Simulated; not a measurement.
AlSiNHF2 at 2 levels of theory: results, times and hardware

AlSiNHF2 (SMILES [F][Al][N]=[SiH]F) has 6 atoms, and is taken here as neutral and with spin multiplicity 2. A run at the r²SCAN-D4/def2-SVP level (83 basis functions) took 2.8 s, on 2 threads of an Arm Neoverse V1. Every run below took under ten seconds.

Neighbour distances include: Si–F 1.61 Å, Al–F 1.68 Å, Si–N 1.61 Å, Al–N 1.81 Å. Single points, run with an electronic-structure code. Settings: unrestricted. Each one ran with 2 threads of an Arm Neoverse V1.

Method     Basis                    Energy (hartree)  Wall time  Notes
r²SCAN-D4  def2-SVP (83 functions)  −786.51792        2.8 s      no search from other starts
HF         STO-3G (34 functions)    −774.93621        0.60 s

No ratio is drawn from the two times, since the runs differ in settings. ⟨S²⟩ of the unrestricted determinant reaches 1.25, against 0.75 for a pure spin state.

The r²SCAN-D4/def2-SVP run was launched with:
    dft run input.yaml --threads 2 --pin off --max-ram 4350MiB --events-out events.jsonl --progress --plain --runs-dir runs

Times are wall-clock times, each measured once on a host shared with other jobs, which makes it rough. The times of the program are those of a development build of December 2026. Unless noted, its times include a search for a lower state from other starts. Results belong to these settings; their convergence is not shown here.
